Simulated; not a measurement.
How long does r²SCAN take for C4H5FN2O?

C4H5FN2O (SMILES CC(F)c1ncon1) has 13 atoms, and is taken here as neutral and with spin multiplicity 1. A run at the r²SCAN-D4/def2-SVP level (137 basis functions) finished in 1.8 s, on 4 threads of an Arm Neoverse V1.

Neighbour distances include: C–F 1.38 Å, N–O 1.35 Å, C–O 1.33 Å, C–N 1.29 to 1.37 Å. Single points, run with an electronic-structure code. Each one ran with 4 threads of an Arm Neoverse V1.

Method     Basis                     Energy (hartree)  Wall time  Notes
r²SCAN-D4  def2-SVP (137 functions)  −439.39752        1.8 s      no search from other starts
HF         STO-3G (45 functions)     −431.86359        0.18 s

No cost ratio is given, since the runs differ in settings.

The r²SCAN-D4/def2-SVP run was launched with:
    dft run input.yaml --threads 4 --pin off --max-ram 7830MiB --events-out events.jsonl --progress --plain --runs-dir runs

Times are wall-clock times, each measured once on a host shared with other jobs, which makes it rough. The times of the program are those of a development build of December 2026. Unless noted, its times include a search for a lower state from other starts. The results hold for the settings shown, and need not be converged.
